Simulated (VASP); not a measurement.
Timings for SrB: PBE and r²SCAN

The system is a crystal of composition SrB. A run at the r²SCAN level (2 atoms, 10×10×10 k mesh) took 63 s in VASP, with 1 MPI rank on an Intel Xeon.

Cell: 2 atoms, space group Fm-3m, edges of 4.223 Å, angles of 60°, 26.64 Å³ per atom. Single points, run with VASP 6.6.1. Settings: no spin polarisation. Each run used 1 MPI rank on an Intel Xeon.

Method  Basis                   k mesh    Gap (eV)  Pressure (GPa)  Wall time
PBE     PAW (B, Sr_sv), 500 eV  6×6×6     none      −0.1            6.9 s
r²SCAN  PAW (B, Sr_sv), 550 eV  10×10×10  none      0.3             63 s

No ratio is drawn from the two times, since the runs differ in settings. The time of r²SCAN includes a first step with PBE, which took 15 s.

Each step of the r²SCAN run was launched with:
    mpirun -np 1 vasp_std > vasp.out

Times are wall-clock times, each measured once on a host shared with other jobs, which makes it rough. The results hold for the settings shown, and need not be converged.
